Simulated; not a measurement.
# The cost of calculations on Si2H5O4Cl

Si2H5O4Cl (SMILES O[SiH](Cl)[Si](O)(O)O) has 12 atoms, and is taken here as neutral and with spin multiplicity 1. A run at the CCSD(T)/def2-TZVPP level (320 basis functions) finished in 4.6 s, on one NVIDIA H100 GPU and 2 threads of an AMD EPYC 7R13 (Zen 3). Every run below took under ten seconds.

Neighbour distances include: Si–Cl 2.07 Å, Si–Si 2.34 Å, Si–O 1.63 to 1.65 Å, Si–H 1.48 Å. Single points, computed with an electronic-structure code. Each one ran with one NVIDIA H100 GPU and 2 threads of an AMD EPYC 7R13 (Zen 3).

| Method | Basis | Energy (hartree) | Correlation energy (hartree) | HOMO–LUMO gap (eV) | Dipole (D) | Wall time | Notes |
| --- | --- | --- | --- | --- | --- | --- | --- |
| PBE-D4 | def2-TZVPP (320 functions) | −1342.74098 | – | 5.45 | 1.36 | 3.8 s | also forces |
| r²SCAN-D4 | def2-TZVPP (320 functions) | −1343.31640 | – | 6.10 | 1.40 | 3.9 s | also forces |
| PBE0-D4 | def2-TZVPP (320 functions) | −1342.83253 | – | 7.60 | – | 3.6 s |  |
| ωB97M-V | def2-TZVPP (320 functions) | −1343.39409 | – | 11.39 | 1.38 | 3.3 s | also forces |
| ωB97X-V | def2-TZVPP (320 functions) | −1343.27435 | – | 11.94 | – | 2.9 s |  |
| B2PLYP | def2-TZVPP (320 functions) | −1342.98111 | – | – | – | 2.8 s | 19 frozen orbitals |
| MP2 | def2-QZVPP (588 functions) | −1341.72943 | −1.49670 | – | – | 6.0 s | 19 frozen orbitals |
| CCSD(T) | def2-TZVPP (320 functions) | −1341.65449 | −1.46788 | – | – | 4.6 s | 19 frozen orbitals |

No ratio to PBE-D4/def2-TZVPP is drawn for the higher levels, because of different settings or a GPU on a shared host.

The CCSD(T)/def2-TZVPP run was launched with `dft run in.yaml --threads 2 --pin off --events-out ev --progress --plain --max-ram 22528MiB --backend cuda --devices 0, --max-vram 18GiB`.

Each time is the wall time of a single run on a host shared with other jobs, which makes it rough. Other jobs may have used the GPU too. The program was a development build of December 2026, and later builds may differ in speed. Unless noted, its times include a search for a lower state from other starts. Results belong to these settings; their convergence is not shown here.
